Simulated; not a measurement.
C2H4AlO: results and run times by method

C2H4AlO (SMILES C#[C][AlH2-][OH]) has 8 atoms, and is taken here with a charge of −1 and with spin multiplicity 1. A run at the CCSD(T)/def2-SVPD level (119 basis functions) took 17 s, on 2 threads of an Intel Xeon at 2.5 GHz (Skylake/Cascade Lake). Every run below took under a minute.

Neighbour distances include: Al–O 1.80 Å, Al–C 2.01 Å, C–C 1.23 Å, Al–H 1.63 to 1.64 Å. Single points, run with an electronic-structure code. Each run used 2 threads of an Intel Xeon at 2.5 GHz (Skylake/Cascade Lake).

Method   Basis                        Energy (hartree)  Correlation energy (hartree)  HOMO–LUMO gap (eV)  Wall time  Notes
PBE0     def2-TZVPD (193 functions)   −396.08577        –                             6.04                8.7 s      also forces
MP2      def2-TZVPPD (230 functions)  −395.60627        −0.65665                      –                   13 s       8 frozen orbitals
CCSD(T)  def2-SVPD (119 functions)    −395.29614        −0.60643                      –                   17 s       8 frozen orbitals

No ratio to PBE0/def2-TZVPD is drawn for MP2/def2-TZVPPD or CCSD(T)/def2-SVPD, since the runs differ in settings.

Another geometry was used too. Neighbour distances include: Al–O 1.68 Å, Al–C 2.03 Å, C–C 1.21 Å, Al–H 1.61 Å. Single point, run with an electronic-structure code. Settings: def2-SVPD (119 functions); no search from other starts. r²SCAN-D4 took 3.6 s on 2 threads of an Intel Xeon at 2.5 GHz (Skylake/Cascade Lake). Result: energy −396.00209 hartree.

The CCSD(T)/def2-SVPD run was launched with:
    dft run input.yaml --threads 2 --pin off --max-ram 4350MiB --events-out events.jsonl --progress --plain --runs-dir runs

Each time is the wall time of a single run on a host shared with other jobs, which makes it rough. The times of the program are those of a development build of December 2026. Unless noted, its times include a search for a lower state from other starts. Results belong to these settings; their convergence is not shown here.
